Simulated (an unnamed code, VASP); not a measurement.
# Rb2KTlF6 at 2 levels of theory: results, times and hardware

The system is a crystal of composition Rb2KTlF6. A run at the r²SCAN level (10 atoms, 4×4×4 k mesh) needed 8.5 min in VASP, with 1 MPI rank on an AMD EPYC (Zen 5).

Cell: 10 atoms, space group Fm-3m, edges of 6.562 Å, angles of 60°, 19.98 Å³ per atom. Single point with forces and stress, run with VASP 6.6.1. Settings: plane waves to 660 eV with PAW (F, K_sv, Rb_sv, Tl_d); a 4×4×4 k mesh; no spin polarisation. r²SCAN took 8.5 min with 1 MPI rank on an AMD EPYC (Zen 5). Result: gap 4.45 eV, pressure −0.1 GPa, largest force 0.015 eV/Å.

The time of r²SCAN includes a first step with PBE, which took 2.0 min.

The cell is the same as above. Single point with forces, stress, Bader charges and fields on a grid, computed with the unnamed code. Settings: plane waves to 420 eV with PAW; a 6×6×6 k mesh; no spin polarisation. PBE result: gap 3.91 eV, pressure 2.3 GPa, largest force 0.191 eV/Å.

Each step of the r²SCAN run was launched with `mpirun -np 1 vasp_std > vasp.out`.

Each time is the wall time of a single run on a host shared with other jobs, which makes it rough. Gaps are read on the k mesh, which can miss the band edges. Results belong to these settings; their convergence is not shown here.
